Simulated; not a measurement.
# PtSnTe: results and run times by method

The system is a crystal of composition PtSnTe. A relaxation of cell and atoms at the r²SCAN+rVV10 level (6 atoms, 6×6×6 k mesh) needed 2.0 min, on 2 threads of an Arm Neoverse V2. Every run below took under five minutes.

Starting cell: 6 atoms, space group R-3m, edges of 9.095 Å, angles of 27.4°, 23.37 Å³ per atom. Relaxation of cell and atoms, computed with an electronic-structure code. Settings: plane waves to 500 eV with PAW; a 6×6×6 k mesh; no spin polarisation. r²SCAN+rVV10 took 2.0 min on 2 threads of an Arm Neoverse V2. Result: relaxed volume 23.72 Å³/atom, no gap.

Starting cell: 6 atoms, space group R-3m, edges of 8.087 Å, angles of 33.1°, 23.37 Å³ per atom. Relaxation of cell and atoms, computed with an electronic-structure code. Settings: plane waves to 420 eV with PAW; a 6×6×6 k mesh; no spin polarisation. PBEsol took 2.0 min on 2 threads of an Arm Neoverse V2. Result: relaxed volume 23.37 Å³/atom, no gap.

The r²SCAN+rVV10 run was launched with `dft run input.yaml --threads 2 --pin off --max-ram 2211MiB --backend cpu --events-out ev --progress --plain --runs-dir out`.

Each time is the wall time of a single run on a host shared with other jobs, which makes it rough. The times of the program are those of a development build of December 2026. The results hold for the settings shown, and need not be converged.
